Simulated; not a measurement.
# What PBE and r²SCAN cost for Ru16PH3

The system is a slab of composition Ru16PH3. A run at the r²SCAN level (20 atoms, 6×6×1 k mesh) needed 2.2 min, on 4 threads of an AMD EPYC (Zen 3).

Cell: 20 atoms, edges of 5.400, 5.400 and 22.915 Å, angles of 90°, 90° and 60°. Single points with forces, run with an electronic-structure code. Settings: a 6×6×1 k mesh; no spin polarisation.

| Method | Basis | Gap (eV) | Largest force (eV/Å) | Wall time | Hardware |
| --- | --- | --- | --- | --- | --- |
| PBE | PAW, 420 eV | none | 0.976 | 65 s | 4 threads, AMD EPYC (Zen 3) |
| RPBE | PAW, 420 eV | none | 0.988 | 67 s | 4 threads, AMD EPYC (Zen 3) |
| r²SCAN | PAW, 500 eV | none | 1.038 | 2.2 min | 4 threads, AMD EPYC (Zen 3) |
| r²SCAN | PAW, 500 eV | none | 1.038 | 15 s | 1 × NVIDIA H100 + 2 threads, AMD EPYC 7R13 (Zen 3) |

No ratio to PBE is drawn for r²SCAN (CPU) or r²SCAN (GPU), since the runs differ in hardware or settings. The forces show that the atoms are well away from equilibrium.

The r²SCAN (CPU) run was launched with `dft run input.yaml --threads 4 --pin off --max-ram 8192MiB --backend cpu --events-out ev --progress --plain --runs-dir out`.

Each time is the wall time of a single run on a host shared with other jobs, which makes it rough. Other jobs may have used the GPU too. The program was a development build of December 2026, and later builds may differ in speed. The results hold for the settings shown, and need not be converged.
